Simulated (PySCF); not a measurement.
# C6H10N2: results and run times by method

C6H10N2 (SMILES [H]N=CC(C)C(C)C#N) has 18 atoms, and is taken here as neutral and with spin multiplicity 1. An NMR calculation at the PBE0/pcSseg-1 level (186 basis functions) needed 26 s in PySCF, on 1 thread of an Arm Neoverse V1.

Neighbour distances: C–N 1.14 to 1.25 Å, C–C 1.45 to 1.55 Å, N–H 1.02 Å, C–H 1.09 to 1.10 Å. NMR calculations, run with PySCF 2.14.0 (with in-house routines). Settings: density fitting. Each one ran with 1 thread of an Arm Neoverse V1.

| Method | Basis | Mean C shielding (ppm) | Mean H shielding (ppm) | HOMO–LUMO gap (eV) | Wall time | Notes |
| --- | --- | --- | --- | --- | --- | --- |
| HCTH407 | 3-21G (92 functions) | 144.2 | 29.89 | 4.48 | 14 s |  |
| PBE0 | pcSseg-1 (186 functions) | 115.0 | 28.68 | 7.24 | 26 s | also field gradients |

No cost ratio is given, since the runs differ in settings.

Times are wall-clock times, each measured once on a shared host, where other jobs can slow it. Results belong to these settings; their convergence is not shown here.
